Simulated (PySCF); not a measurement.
# C8H14O at 2 levels of theory: results, times and hardware

C8H14O (SMILES CCOC1CCC2CC21) has 23 atoms, and is taken here as neutral and with spin multiplicity 1. A run at the PBE0/def2-SVP level (196 basis functions) took 18 s in PySCF, on 1 thread of an Arm Neoverse V1.

Neighbour distances: C–O 1.41 Å, C–C 1.50 to 1.55 Å, C–H 1.08 to 1.10 Å. Single point, computed with PySCF 2.14.0 (with in-house routines). Settings: def2-SVP (196 functions); density fitting. PBE0 took 18 s on 1 thread of an Arm Neoverse V1. Result: energy −387.72523 hartree, HOMO–LUMO gap 8.83 eV, dipole 1.07 D.

The geometry is the same as above. NMR calculation, computed with PySCF 2.14.0 (with in-house routines). Settings: 6-31G* (154 functions); density fitting. KT2 took 41 s on 1 thread of an Arm Neoverse V1. Result: mean C shielding 158.0 ppm, mean H shielding 30.38 ppm, HOMO–LUMO gap 6.92 eV.

Times are wall-clock times, each measured once on a shared host, where other jobs can slow it. Results belong to these settings; their convergence is not shown here.
